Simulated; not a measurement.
# Timings for C3LiTe: HF and r²SCAN

C3LiTe (SMILES [C]#C[C]1=[Te+][Li-]1) has 5 atoms, and is taken here as neutral and with spin multiplicity 2. A run at the r²SCAN-D4/def2-SVP level (77 basis functions) finished in 3.3 s, on 1 thread of an Intel Xeon Platinum 8488C (Sapphire Rapids). Every run below took under ten seconds.

Neighbour distances: C–Te 2.02 Å, Li–Te 2.66 Å, C–C 1.27 to 1.31 Å, Li–C 1.99 Å. Single points, run with an electronic-structure code. Settings: unrestricted. Hardware for each run: 1 thread of an Intel Xeon Platinum 8488C (Sapphire Rapids).

| Method | Basis | Energy (hartree) | Wall time | Notes |
| --- | --- | --- | --- | --- |
| r²SCAN-D4 | def2-SVP (77 functions) | −389.64110 | 3.3 s | no search from other starts; core potential |
| HF | STO-3G (47 functions) | −6666.50737 | 5.7 s |  |

No ratio is drawn from the two times, since the runs differ in settings.

The r²SCAN-D4/def2-SVP run was launched with `dft run input.yaml --threads 1 --pin off --max-ram 2610MiB --events-out events.jsonl --progress --plain --runs-dir runs`.

Times are wall-clock times, each measured once on a host shared with other jobs, which makes it rough. The times of the program are those of a development build of December 2026. Unless noted, its times include a search for a lower state from other starts. Results belong to these settings; their convergence is not shown here.
